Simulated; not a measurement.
# The cost of calculations on C11H14OTi

C11H14OTi (SMILES C[O][TiH]12345678([CH]9[CH]1[CH]2[CH]3[CH]94)[CH]1[CH]5[CH]6[CH]7[CH]18) has 27 atoms, and is taken here as neutral and with spin multiplicity 1. A run at the CCSD(T)/def2-TZVPP level (632 basis functions) took 2.5 min, on one NVIDIA H100 GPU and 11 threads of an AMD EPYC 7R13 (Zen 3).

Neighbour distances include: Ti–O 1.83 Å, Ti–C 2.36 to 2.40 Å, C–O 1.38 Å, C–C 1.40 to 1.41 Å. Single points, run with an electronic-structure code. Each run used one NVIDIA H100 GPU and 11 threads of an AMD EPYC 7R13 (Zen 3).

| Method | Basis | Energy (hartree) | Correlation energy (hartree) | HOMO–LUMO gap (eV) | Dipole (D) | Wall time | Notes |
| --- | --- | --- | --- | --- | --- | --- | --- |
| LDA | def2-TZVPP (632 functions) | −1346.05416 | – | 3.09 | – | 3.3 s |  |
| BLYP-D4 | def2-TZVPP (632 functions) | −1352.40935 | – | 3.13 | – | 3.7 s |  |
| B97M-V | def2-TZVPP (632 functions) | −1352.35124 | – | 3.56 | – | 6.0 s |  |
| r²SCAN-D4 | def2-TZVPP (632 functions) | −1352.24946 | – | 3.47 | 1.21 | 5.5 s | also forces |
| BHLYP-D4 | def2-TZVPP (632 functions) | −1352.20668 | – | 7.32 | – | 4.8 s |  |
| HSE06-D4 | def2-TZVPP (632 functions) | −1351.73178 | – | 4.48 | – | 4.2 s |  |
| PBE0-D4 | def2-TZVPP (632 functions) | −1351.77057 | – | 5.25 | – | 5.0 s |  |
| B2PLYP | def2-TZVPP (632 functions) | −1351.94852 | – | – | – | 6.5 s | 17 frozen orbitals |
| MP2 | def2-QZVPP (1197 functions) | −1350.90684 | −2.71491 | – | – | 15 s | 17 frozen orbitals |
| RPA@PBE | def2-TZVPP (632 functions) | −1351.94451 | −3.95402 | – | – | 10 s | 17 frozen orbitals |
| CCSD(T) | def2-TZVPP (632 functions) | −1350.85745 | −2.70157 | – | – | 2.5 min | 17 frozen orbitals |

No ratio to LDA/def2-TZVPP is drawn for the higher levels, because of different settings or a GPU on a shared host.

The CCSD(T)/def2-TZVPP run was launched with `dft run in.yaml --threads 11 --pin off --events-out ev --progress --plain --max-ram 174080MiB --backend cuda --devices 0, --max-vram 75GiB`.

Each time is the wall time of a single run on a host shared with other jobs, which makes it rough. The times of the program are those of a development build of December 2026. Unless noted, its times include a search for a lower state from other starts. The results hold for the settings shown, and need not be converged.
